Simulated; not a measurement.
What PBE and CCSDT(Q) cost for Ga2SiH

Ga2SiH has 4 atoms, and is taken here with a charge of +1 and with spin multiplicity 3, which need not be its ground state. A run at the CCSDT(Q)/cc-pVDZ level (77 basis functions) needed 65 s, on 1 thread of an Intel Xeon at 2.6 GHz. Every run below took under five minutes.

Neighbour distances: Ga–Si 2.53 Å, Si–H 1.53 Å. Single points, run with an electronic-structure code. Settings: cc-pVDZ (77 functions). Hardware for each run: 1 thread of an Intel Xeon at 2.6 GHz.

Method    Energy (hartree)  Correlation energy (hartree)  Wall time  Notes
LDA       −4132.22220       –                             2.2 s      unrestricted
PBE       −4138.72572       –                             2.8 s      unrestricted
B97M-V    −4138.63207       –                             10 s       unrestricted
r²SCAN    −4139.38700       –                             8.5 s      unrestricted; also forces
HF        −4135.69894       –                             4.2 s      unrestricted
B3LYP     −4139.57449       –                             4.2 s      unrestricted
PBE0      −4138.82283       –                             5.5 s      unrestricted; also forces
ωB97M-V   −4139.21842       –                             21 s       unrestricted; also forces
B2PLYP    −4138.49293       –                             4.8 s      33 frozen orbitals; unrestricted
MP2       −4135.84680       −0.15876                      8.0 s      33 frozen orbitals; restricted open-shell
RPA@PBE   −4135.97573       −0.32377                      4.2 s      33 frozen orbitals; unrestricted
CCSD(T)   −4135.89487       −0.19594                      21 s       33 frozen orbitals; unrestricted; also forces
CCSDT(Q)  −4135.89725       −0.19831                      65 s       33 frozen orbitals; unrestricted

No ratio to PBE is drawn for the higher levels, because of different settings or searches for a lower state. CCSDT(Q) lies 2.38 millihartree below CCSD(T).

The CCSDT(Q) run was launched with:
    dft run in.yaml --threads 1 --pin off --events-out ev --progress --plain --max-ram 2393MiB

Times are wall-clock times, each measured once on a shared host, where other jobs can slow it. The times of the program are those of a development build of December 2026. Unless noted, its times include a search for a lower state from other starts. The results hold for the settings shown, and need not be converged.
